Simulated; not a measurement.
# The cost of calculations on CH7AlO

CH7AlO has 10 atoms, and is taken here as neutral and with spin multiplicity 1. A geometry optimisation at the B3LYP-D4/def2-SVP level (81 basis functions) needed 13 s, on 2 threads of an Intel Xeon Platinum 8375C (Ice Lake). Every run below took under a minute.

Neighbour distances at the start: Al–C 1.97 Å, Al–H 1.59 Å, O–H 0.97 Å, C–H 1.10 to 1.11 Å. No bond of normal length joins CH5Al and H2O, which come within 2.11 Å. Geometry optimisation, computed with an electronic-structure code. Settings: def2-SVP (81 functions). B3LYP-D4 took 13 s on 2 threads of an Intel Xeon Platinum 8375C (Ice Lake). Result: energy −359.84787 hartree, dipole 4.75 D.

Neighbour distances at the start: Al–C 1.95 Å, Al–H 1.57 to 1.59 Å, O–H 0.97 to 0.99 Å, C–H 1.10 to 1.11 Å. No bond of normal length joins CH5Al and H2O, which come within 1.87 Å. Geometry optimisation, computed with an electronic-structure code. Settings: def2-SVP (81 functions). r²SCAN took 14 s on 2 threads of an Intel Xeon 6975P-C (Granite Rapids). Result: energy −359.71641 hartree, dipole 4.77 D.

The B3LYP-D4 run was launched with `dft run input.yaml --threads 2 --pin off --max-ram 3072MiB --backend cpu --events-out ev --progress --plain --runs-dir out`.

Times are wall-clock times, each measured once on a shared host, where other jobs can slow it. The times of the program are those of a development build of December 2026. Unless noted, its times include a search for a lower state from other starts. The results hold for the settings shown, and need not be converged.
